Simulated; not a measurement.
# How long does HSE06 take for Si32C31O?

The system is a supercell of composition Si32C31O with a charge of +3 per cell. A run at the HSE06 level (64 atoms, 1×1×1 shifted k mesh) finished in 5.2 min, on 7 threads of an Arm Neoverse V2. Every run below took under ten minutes.

Cell: 64 atoms, edges of 8.714 Å, angles of 90°, 10.34 Å³ per atom. Single point with forces, populations and analysis of states, computed with an electronic-structure code. Settings: plane waves to 420 eV with PAW; a 1×1×1 shifted k mesh; spin-polarised; symmetry off. HSE06 took 5.2 min on 7 threads of an Arm Neoverse V2. Result: gap 0.39 eV, largest force 0.100 eV/Å, net moment 1.00 μB.

At one k point in this cell, the results of HSE06 may be off.

Starting cell: 64 atoms, edges of 8.714 Å, angles of 90°, 10.34 Å³ per atom. Its atoms' positions may differ from those above. Relaxation of the atoms, computed with an electronic-structure code. Further output: populations. Settings: plane waves to 420 eV with PAW; a 1×1×1 shifted k mesh; spin-polarised; symmetry off. PBEsol took 33 s on 7 threads of an Arm Neoverse V2. Result: gap 0.04 eV, net moment 0.97 μB.

The HSE06 run was launched with `dft run in.yaml --threads 7 --pin off --max-ram 13300MiB --runs-dir r --events-out ev --progress --plain`.

Times are wall-clock times, each measured once on a host shared with other jobs, which makes it rough. The times of the program are those of a development build of December 2026. With spin, its times can include a search for a lower state. Gaps lie between the cell's highest filled and lowest empty level on the k mesh. The 1×1×1 mesh is coarse, and a denser one would cost more. Results belong to these settings; their convergence is not shown here.
